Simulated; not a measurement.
The cost of calculations on C2H9B2Ga

C2H9B2Ga (SMILES B[CH2][Ga]([BH2])[CH3]) has 14 atoms, and is taken here as neutral and with spin multiplicity 1. A run at the CCSD(T)/def2-SVP level (133 basis functions) needed 13 s, on 2 threads of an Intel Xeon 6975P-C (Granite Rapids). Every run below took under a minute.

Neighbour distances include: Ga–C 1.99 to 2.08 Å, Ga–B 2.07 Å, B–C 1.51 Å, C–H 1.10 Å. Single points, run with an electronic-structure code. Each run used 2 threads of an Intel Xeon 6975P-C (Granite Rapids).

Method   Basis                       Energy (hartree)  Correlation energy (hartree)  Wall time  Notes
MP2      def2-TZVPP (298 functions)  −2054.38236       −0.79262                      7.8 s      13 frozen orbitals
CCSD(T)  def2-SVP (133 functions)    −2053.95097       −0.75228                      13 s       13 frozen orbitals

No cost ratio is given, since the runs differ in settings.

Another geometry was used too. Neighbour distances include: Ga–C 2.06 to 2.12 Å, Ga–B 2.10 Å, B–C 1.52 Å, C–H 1.09 to 1.10 Å. Single point, computed with an electronic-structure code. Settings: def2-SVP (133 functions); no search from other starts. r²SCAN-D4 took 2.0 s on 2 threads of an Intel Xeon 6975P-C (Granite Rapids). Result: energy −2055.67480 hartree, HOMO–LUMO gap 3.53 eV.

The CCSD(T)/def2-SVP run was launched with:
    dft run input.yaml --threads 2 --pin off --max-ram 5220MiB --events-out events.jsonl --progress --plain --runs-dir runs

Each time is the wall time of a single run on a host shared with other jobs, which makes it rough. The program was a development build of December 2026, and later builds may differ in speed. Unless noted, its times include a search for a lower state from other starts. The results hold for the settings shown, and need not be converged.
